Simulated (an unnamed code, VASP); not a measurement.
What PBE and HSE06 cost for AsP

The system is a slab of composition AsP. A run at the HSE06 level (2 atoms, 6×6×1 k mesh) finished in 55 s in the unnamed code, on 4 threads of an Arm Neoverse V1.

Cell: 2 atoms, edges of 3.433, 3.433 and 26.283 Å, angles of 90°, 90° and 120°. Single points with forces, stress and bands on a path, computed with the unnamed code. Settings: no spin polarisation.

Method  Basis        k mesh   Gap (eV)  Largest force (eV/Å)  Wall time  Hardware                                            Notes
PBE     PAW, 420 eV  12×12×1  1.90      0.358                 2.9 s      4 threads, Arm Neoverse V1
r²SCAN  PAW, 500 eV  12×12×1  2.21      0.000                 7.4 s      4 threads, Arm Neoverse V1
HSE06   PAW, 420 eV  6×6×1    2.58      0.130                 55 s       4 threads, Arm Neoverse V1                          also fields on a grid
HSE06   PAW, 420 eV  6×6×1    2.58      0.130                 28 s       1 × NVIDIA H100 + 2 threads, AMD EPYC 7R13 (Zen 3)  also fields on a grid

No ratio to PBE is drawn for r²SCAN, HSE06 (CPU) or HSE06 (GPU), since the runs differ in hardware or settings.

The cell is the same as above. Single points with forces, stress and fields on a grid, run with VASP 6.6.1. Settings: a 6×6×1 k mesh; no spin polarisation.

Method  Basis                Gap (eV)  Largest force (eV/Å)
PBE     PAW (As, P), 400 eV  1.90      0.356
r²SCAN  PAW (As, P), 440 eV  2.22      0.041
PBE0    PAW (As, P), 400 eV  3.29      0.185

From PBE to PBE0 the gap goes from 1.90 to 3.29 eV.

The HSE06 (CPU) run was launched with:
    dft run input.yaml --threads 4 --pin off --max-ram 5529MiB --backend cpu --events-out ev --progress --plain --runs-dir out

Each time is the wall time of a single run on a host shared with other jobs, which makes it rough. Other jobs may have used the GPU too. The unnamed code was a development build of December 2026, and later builds may differ in speed. Gaps lie between the cell's highest filled and lowest empty level on the k mesh. Results belong to these settings; their convergence is not shown here.
